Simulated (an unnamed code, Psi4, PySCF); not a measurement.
H2SO4: results and run times by method

H2SO4 has 7 atoms, and is taken here with a charge of +1 and with spin multiplicity 2. A run at the CCSD(T)/def2-SVP level (84 basis functions) needed 3.6 min in the unnamed code, on 1 thread of an Arm Neoverse V1.

Neighbour distances: S–O 1.41 to 1.58 Å, O–H 0.97 Å. Single points, computed with the unnamed code. Settings: def2-SVP (84 functions); unrestricted. Each one ran with 1 thread of an Arm Neoverse V1.

Method    Energy (hartree)  Correlation energy (hartree)  Wall time  Notes
BLYP      −699.38585        –                             25 s
PBE       −698.96571        –                             25 s
r²SCAN    −699.25412        –                             55 s
HF        −697.25346        –                             19 s
B3LYP     −699.41438        –                             46 s
HSE06     −698.94240        –                             40 s
ωB97M-V   −699.29919        –                             3.6 min
PBE-QIDH  −698.72148        –                             45 s       9 frozen orbitals
MP2       −698.09170        −0.83825                      50 s       9 frozen orbitals
RPA@PBE   −698.48628        −1.35357                      44 s       9 frozen orbitals
CCSD(T)   −698.14885        −0.89539                      3.6 min    9 frozen orbitals

No ratio to PBE is drawn for the higher levels, because of different settings or searches for a lower state. MP2 gives 94 % of the correlation energy of CCSD(T). The T1 diagnostic reaches 0.054, so coupled cluster is less dependable here than usual.

The geometry is the same as above. Single points, computed with Psi4 1.11. Settings: def2-SVP (84 functions); unrestricted.

Method      Energy (hartree)  Correlation energy (hartree)  Hardware                                             Notes
PBE         −698.96571        –                             1 thread, Intel Xeon 6975P-C (Granite Rapids)        also forces
r²SCAN      −699.25415        –                             1 thread, AMD EPYC 7R43 (Zen 3)
ωB97X       −699.31148        –                             1 thread, Intel Xeon 6975P-C (Granite Rapids)        also forces
DSD-PBEP86  −698.52980        –                             1 thread, Intel Xeon Platinum 8259CL (Cascade Lake)  9 frozen orbitals; density fitting for correlation
MP3         −698.09580        −0.84235                      1 thread, Intel Xeon Platinum 8259CL (Cascade Lake)  9 frozen orbitals

Another geometry was used too. Neighbour distances: S–O 1.41 to 1.58 Å, O–H 0.96 Å. Single points, computed with PySCF 2.14.0. Settings: def2-SVP (84 functions); unrestricted. Hardware for each run: 1 thread of an Arm Neoverse V1.

Method   Energy (hartree)  Correlation energy (hartree)  Notes
PBE      −698.96401        –
r²SCAN   −699.25294        –
B3LYP    −699.41392        –
B2PLYP   −698.99121        –                             9 frozen orbitals
CCSD(T)  −698.14859        −0.89823                      9 frozen orbitals

The T1 diagnostic reaches 0.055, so coupled cluster is less dependable here than usual.

The CCSD(T) (unnamed code) run was launched with:
    dft run input.yaml --threads 1 --pin off --max-ram 3480MiB --events-out events.jsonl --progress --plain --runs-dir runs

Times are wall-clock times, each measured once on a host shared with other jobs, which makes it rough. The times of the unnamed code are those of a development build of December 2026. Unless noted, its times include a search for a lower state from other starts. The results hold for the settings shown, and need not be converged.
